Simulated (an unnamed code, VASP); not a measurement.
The cost of calculations on Si63S

The system is a supercell of composition Si63S with a charge of +3 per cell. A run at the HSE06 level (64 atoms, 1×1×1 shifted k mesh) needed 34 s in the unnamed code, on one NVIDIA GB300 GPU and 8 threads of an Arm Neoverse V2.

Cell: 64 atoms, edges of 10.866 Å, angles of 90°, 20.04 Å³ per atom. Single points with forces, populations and analysis of states, run with the unnamed code. Settings: a 1×1×1 shifted k mesh; spin-polarised; symmetry off. Each run used one NVIDIA GB300 GPU and 8 threads of an Arm Neoverse V2.

Method  Basis        Gap (eV)  Largest force (eV/Å)  Net moment (μB)  Wall time
r²SCAN  PAW, 500 eV  0.07      0.072                 0.97             8.1 s
HSE06   PAW, 420 eV  –         0.052                 –                34 s

No cost ratio is given, since the runs differ in settings. At one k point in this cell, the results of HSE06 may be off.

The cell is the same as above. Single point with forces, stress, populations and fields on a grid, run with VASP 6.6.1. Settings: plane waves to 400 eV with PAW (S, Si); a 1×1×1 shifted k mesh; spin-polarised; symmetry off. PBEsol result: largest force 0.077 eV/Å.

The HSE06 run was launched with:
    dft run in.yaml --threads 8 --pin off --max-ram 118750MiB --runs-dir r --events-out ev --progress --plain --backend cuda --devices 0,

Each time is the wall time of a single run on a host shared with other jobs, which makes it rough. Other jobs may have used the GPU too. The times of the unnamed code are those of a development build of December 2026. With spin, its times can include a search for a lower state. Gaps lie between the cell's highest filled and lowest empty level on the k mesh. Results belong to these settings; their convergence is not shown here.
